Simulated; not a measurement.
How long does CCSD(T) take for La3HO5?

La3HO5 has 9 atoms, and is taken here as neutral and with spin multiplicity 1. A run at the CCSD(T)/def2-SVP level (171 basis functions) took 2.8 min, on 4 threads of an Intel Xeon Platinum 8175M (Skylake), building on an earlier run. Every run below took under five minutes.

Neighbour distances: La–La 3.49 to 3.56 Å, La–O 2.15 to 2.49 Å, O–O 1.51 Å, La–H 2.26 Å. Single points, run with an electronic-structure code. Settings: no search from other starts; core potential; started from an earlier run. Hardware for each run: 4 threads of an Intel Xeon Platinum 8175M (Skylake).

Method     Basis                      Energy (hartree)  Correlation energy (hartree)  HOMO–LUMO gap (eV)  Dipole (D)  Wall time  Notes
PBE-D4     def2-TZVP (281 functions)  −471.68948        –                             1.62                –           8.5 s
r²SCAN-D4  def2-TZVP (281 functions)  −471.87044        –                             2.32                11.44       18 s       also forces
HF         def2-TZVP (281 functions)  −468.79957        –                             7.37                –           7.0 s
HSE06-D4   def2-TZVP (281 functions)  −471.56021        –                             2.54                –           13 s
LC-ωPBE    def2-TZVP (281 functions)  −471.81187        –                             7.26                –           12 s
PBE0-D4    def2-TZVP (281 functions)  −471.58066        –                             3.26                –           14 s
MP2        def2-TZVP (281 functions)  −470.71440        −1.91483                      –                   –           13 s       5 frozen orbitals
RPA@PBE    def2-TZVP (281 functions)  −471.45313        −2.80233                      –                   –           20 s       5 frozen orbitals
CCSD(T)    def2-SVP (171 functions)   −469.89923        −1.55700                      –                   –           2.8 min    5 frozen orbitals

No ratio to PBE-D4/def2-TZVP is drawn for the higher levels, because of different settings or a start from an earlier run.

The CCSD(T)/def2-SVP run was launched with:
    dft run in.yaml --threads 4 --pin off --events-out ev --progress --plain --max-ram 4787MiB

Each time is the wall time of a single run on a host shared with other jobs, which makes it rough. The times of the program are those of a development build of December 2026. The results hold for the settings shown, and need not be converged.
